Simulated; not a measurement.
# SiH2F2: results and run times by method

SiH2F2 has 5 atoms, and is taken here as neutral and with spin multiplicity 1. A geometry optimisation at the B3LYP-D4/def2-SVP level (56 basis functions) needed 26 s, on 1 thread of an Arm Neoverse V2.

Neighbour distances: Si–F 1.63 Å, Si–H 1.47 Å, F–H 0.99 Å. No bond of normal length joins SiHF and HF, which come within 2.12 Å. Single points, computed with an electronic-structure code. Hardware for each run: 1 thread of an Arm Neoverse V2.
- r²SCAN-D4 (def2-SVP, 56 functions; no search from other starts): 1.2 s; energy −489.98762 hartree, HOMO–LUMO gap 2.89 eV
- HF (STO-3G, 21 functions): 0.08 s; energy −482.74172 hartree

No ratio is drawn from the two times, since the runs differ in settings.

Neighbour distances at the start: Si–F 1.64 Å, Si–H 1.54 Å, F–H 0.93 Å. No bond of normal length joins SiHF and HF, which come within 2.66 Å. Geometry optimisation, computed with an electronic-structure code. Settings: def2-SVP (56 functions). B3LYP-D4 took 26 s on 1 thread of an Arm Neoverse V2. Result: energy −490.14978 hartree, dipole 0.69 D.

The B3LYP-D4/def2-SVP run was launched with `dft run input.yaml --threads 1 --pin off --max-ram 2048MiB --backend cpu --events-out ev --progress --plain --runs-dir out`.

Times are wall-clock times, each measured once on a shared host, where other jobs can slow it. The program was a development build of December 2026, and later builds may differ in speed. Unless noted, its times include a search for a lower state from other starts. Results belong to these settings; their convergence is not shown here.
